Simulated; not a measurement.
C6H6O at 3 levels of theory: results, times and hardware

C6H6O (SMILES C=CC#CCC=O) has 13 atoms, and is taken here as neutral and with spin multiplicity 1. A run at the CCSD(T)/def2-SVP level (128 basis functions) needed 32 s, on 2 threads of an Arm Neoverse V2. Every run below took under a minute.

Neighbour distances: C–O 1.20 Å, C–C 1.22 to 1.53 Å, C–H 1.09 to 1.12 Å. Single points, run with an electronic-structure code. Hardware for each run: 2 threads of an Arm Neoverse V2.

Method   Basis                       Energy (hartree)  Correlation energy (hartree)  Wall time  Notes
MP2      def2-TZVPP (301 functions)  −306.75535        −1.16772                      12 s       7 frozen orbitals
CCSD(T)  def2-SVP (128 functions)    −306.28542        −1.04516                      32 s       7 frozen orbitals

No cost ratio is given, since the runs differ in settings.

Another geometry was used too. Neighbour distances: C–O 1.20 Å, C–C 1.20 to 1.51 Å, C–H 1.08 to 1.11 Å. Single point, computed with an electronic-structure code. Settings: def2-SVP (128 functions); no search from other starts. r²SCAN-D4 took 2.4 s on 2 threads of an Arm Neoverse V2. Result: energy −306.95883 hartree, HOMO–LUMO gap 4.33 eV.

The CCSD(T)/def2-SVP run was launched with:
    dft run input.yaml --threads 2 --pin off --max-ram 5220MiB --events-out events.jsonl --progress --plain --runs-dir runs

Times are wall-clock times, each measured once on a host shared with other jobs, which makes it rough. The program was a development build of December 2026, and later builds may differ in speed. Unless noted, its times include a search for a lower state from other starts. Results belong to these settings; their convergence is not shown here.
